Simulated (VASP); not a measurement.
# Timings for PoS: PBE and HSE06

The system is a crystal of composition PoS. A run at the HSE06 level (2 atoms, 6×6×6 k mesh) needed 69 min in VASP, with 1 MPI rank on an Intel Xeon Platinum 8559C (Emerald Rapids).

Cell: 2 atoms, space group P-6m2, edges of 3.738, 3.738 and 4.193 Å, angles of 90°, 90° and 120°, 25.37 Å³ per atom. Single points with forces and stress, run with VASP 6.6.1. Settings: no spin polarisation.
- PBE (plane waves to 500 eV with PAW (Po_d, S); 10×10×8 mesh; also fields on a grid): 60 s with 1 MPI rank on an Intel Xeon Platinum 8375C (Ice Lake); no gap, pressure −1.1 GPa
- HSE06 (plane waves to 400 eV with PAW (Po_d, S); 6×6×6 mesh): 69 min with 1 MPI rank on an Intel Xeon Platinum 8559C (Emerald Rapids); no gap, pressure −4.2 GPa

No cost ratio is given, since the runs differ in hardware and settings. The time of HSE06 includes a first step with PBE, which took 8.0 s.

Each step of the HSE06 run was launched with `mpirun -np 1 vasp_std > vasp.out`.

Times are wall-clock times, each measured once on a shared host, where other jobs can slow it. Results belong to these settings; their convergence is not shown here.
